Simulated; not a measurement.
C2H6OSiTe at 11 levels of theory: results, times and hardware

C2H6OSiTe (SMILES C=C(O)[SiH2][TeH]) has 11 atoms, and is taken here as neutral and with spin multiplicity 1. A run at the CCSD(T)/def2-TZVPP level (269 basis functions) took 6.3 min, on 4 threads of an Arm Neoverse V2.

Neighbour distances include: Si–Te 2.50 Å, Si–C 1.87 Å, C–O 1.36 Å, C–C 1.33 Å. Single points, run with an electronic-structure code. Settings: core potential. Hardware for each run: 4 threads of an Arm Neoverse V2.

Method     Basis                       Energy (hartree)  Correlation energy (hartree)  HOMO–LUMO gap (eV)  Dipole (D)  Wall time  Notes
LDA        def2-TZVPP (269 functions)  −709.80191        –                             4.08                –           1.4 s
BLYP-D4    def2-TZVPP (269 functions)  −712.54435        –                             4.05                –           2.5 s
B97M-V     def2-TZVPP (269 functions)  −712.52358        –                             4.52                –           10 s
r²SCAN-D4  def2-TZVPP (269 functions)  −712.62637        –                             4.50                0.98        5.5 s      also forces
BHLYP-D4   def2-TZVPP (269 functions)  −712.49585        –                             7.78                –           3.9 s
HSE06-D4   def2-TZVPP (269 functions)  −712.33390        –                             5.27                –           4.0 s
PBE0-D4    def2-TZVPP (269 functions)  −712.35081        –                             6.03                –           3.6 s
PBE-QIDH   def2-TZVPP (269 functions)  −712.06863        –                             –                   –           7.5 s      12 frozen orbitals
MP2        def2-QZVPP (503 functions)  −711.47319        −1.36385                      –                   –           34 s       12 frozen orbitals
RPA@PBE    def2-TZVPP (269 functions)  −711.76173        −1.73558                      –                   –           8.0 s      12 frozen orbitals
CCSD(T)    def2-TZVPP (269 functions)  −711.29988        −1.20827                      –                   –           6.3 min    12 frozen orbitals

At the same numerical settings on the same kind of machine, PBE-QIDH/def2-TZVPP took about 5.2 times as long as LDA/def2-TZVPP, RPA@PBE/def2-TZVPP about 5.5 times and CCSD(T)/def2-TZVPP about 260 times. No ratio to LDA/def2-TZVPP is drawn for r²SCAN-D4/def2-TZVPP or MP2/def2-QZVPP, since the runs differ in settings.

The CCSD(T)/def2-TZVPP run was launched with:
    dft run in.yaml --threads 4 --pin off --events-out ev --progress --plain --max-ram 10444MiB

Each time is the wall time of a single run on a host shared with other jobs, which makes it rough. The times of the program are those of a development build of December 2026. Unless noted, its times include a search for a lower state from other starts. The results hold for the settings shown, and need not be converged.
